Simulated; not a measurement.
# C4H16N2O3Si2Sn: results and run times by method

C4H16N2O3Si2Sn has 28 atoms, and is taken here with a charge of −1 and with spin multiplicity 2. A run at the PBE0-D4/def2-SVP level (268 basis functions) needed 26 s, on 4 threads of an Arm Neoverse V1. Every run below took under a minute.

Neighbour distances include: Sn–O 1.99 to 2.00 Å, Sn–N 2.01 Å, Si–O 1.66 Å, C–N 1.45 Å. Single points, computed with an electronic-structure code. Settings: def2-SVP (268 functions); unrestricted; no search from other starts; core potential. Each run used 4 threads of an Arm Neoverse V1.

| Method | Energy (hartree) | Wall time | Notes |
| --- | --- | --- | --- |
| PBE-D4 | −1289.25953 | 14 s | started from an earlier run |
| PBE0-D4 | −1289.35686 | 26 s |  |

No ratio is drawn from the two times, since the runs differ in settings. The highest filled level lies above zero in at least one run, where the extra charge is then held only by the finite basis.

The PBE0-D4 run was launched with `dft run in.yaml --threads 4 --pin off --events-out ev --progress --plain --max-ram 6963MiB`.

Times are wall-clock times, each measured once on a shared host, where other jobs can slow it. The times of the program are those of a development build of December 2026. Results belong to these settings; their convergence is not shown here.
